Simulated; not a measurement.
# The cost of calculations on CdO

The system is a crystal of composition CdO. A run at the HSE06 level (2 atoms, 6×6×6 k mesh) needed 28 s, on 4 threads of an AMD EPYC 7R43 (Zen 3).

Cell: 2 atoms, space group F-43m, edges of 3.586 Å, angles of 60°, 16.30 Å³ per atom. Single points with forces and stress, run with an electronic-structure code. Settings: no spin polarisation.

| Method | Basis | k mesh | Gap (eV) | Pressure (GPa) | Wall time | Hardware | Notes |
| --- | --- | --- | --- | --- | --- | --- | --- |
| PBE | PAW, 420 eV | 6×6×6 | none | 3.7 | 0.39 s | 4 threads, Arm Neoverse V2 | also fields on a grid |
| r²SCAN | PAW, 500 eV | 8×8×8 | 0.06 | 0.0 | 2.3 s | 4 threads, AMD EPYC 7R43 (Zen 3) | also bands on a path and fields on a grid |
| HSE06 | PAW, 420 eV | 6×6×6 | 0.99 | 0.2 | 28 s | 4 threads, AMD EPYC 7R43 (Zen 3) | also bands on a path |
| PBE0 | PAW, 420 eV | 6×6×6 | 1.64 | 0.1 | 35 s | 2 threads, AMD EPYC 7R43 (Zen 3) | also bands on a path |

No ratio to PBE is drawn for r²SCAN, HSE06 or PBE0, since the runs differ in hardware and settings. HSE06 gives a gap of 0.99 eV where PBE gives none.

The starting cell is the same as above. Relaxation of cell and atoms, run with an electronic-structure code. Settings: plane waves to 420 eV with PAW; a 6×6×6 k mesh; no spin polarisation. HSE06 took 42 s on 2 threads of an AMD EPYC 7R43 (Zen 3). Result: relaxed volume 16.33 Å³/atom, gap 0.99 eV.

Starting cell: 2 atoms, space group F-43m, edges of 3.630 Å, angles of 60°, 16.91 Å³ per atom. Relaxations of cell and atoms, run with an electronic-structure code. Settings: an 8×8×8 k mesh; no spin polarisation. Each run used 2 threads of an AMD EPYC 7R43 (Zen 3).

| Method | Basis | Relaxed volume (Å³/atom) | Gap (eV) | Wall time | Notes |
| --- | --- | --- | --- | --- | --- |
| PBEsol | PAW, 420 eV | 16.12 | none | 3.4 s |  |
| r²SCAN | PAW, 500 eV | 16.30 | 0.06 | 5.3 s | also fields on a grid |

No ratio is drawn from the two times, since the runs differ in settings.

The HSE06 (single point) run was launched with `dft run input.yaml --threads 4 --pin off --max-ram 4608MiB --backend cpu --events-out ev --progress --plain --runs-dir out`.

Each time is the wall time of a single run on a host shared with other jobs, which makes it rough. The program was a development build of December 2026, and later builds may differ in speed. Gaps are read on the k mesh, which can miss the band edges. The results hold for the settings shown, and need not be converged.
